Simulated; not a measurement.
GaSiH2O: results and run times by method

GaSiH2O (SMILES [SiH2+][O][Ga]) has 5 atoms, and is taken here with a charge of +1 and with spin multiplicity 3, which need not be its ground state. A run at the PBE0/def2-TZVPD level (155 basis functions) needed 8.7 s, on 2 threads of an Intel Xeon 6975P-C (Granite Rapids). Every run below took under ten seconds.

Neighbour distances: Ga–O 1.99 Å, Si–O 1.55 Å, Si–H 1.47 Å. Single point, run with an electronic-structure code. Settings: def2-TZVPD (155 functions); unrestricted. PBE0 took 8.7 s on 2 threads of an Intel Xeon 6975P-C (Granite Rapids). Result: energy −2290.00089 hartree.

Another geometry was used too. Neighbour distances: Ga–O 2.13 Å, Si–O 1.54 Å, Si–H 1.45 Å. Single point, run with an electronic-structure code. Settings: def2-SVP (74 functions); unrestricted; no search from other starts. r²SCAN-D4 took 2.3 s on 2 threads of an Intel Xeon 6975P-C (Granite Rapids). Result: energy −2289.93001 hartree.

The PBE0/def2-TZVPD run was launched with:
    dft run input.yaml --threads 2 --pin off --max-ram 4350MiB --events-out events.jsonl --progress --plain --runs-dir runs

Times are wall-clock times, each measured once on a shared host, where other jobs can slow it. The times of the program are those of a development build of December 2026. Unless noted, its times include a search for a lower state from other starts. Results belong to these settings; their convergence is not shown here.
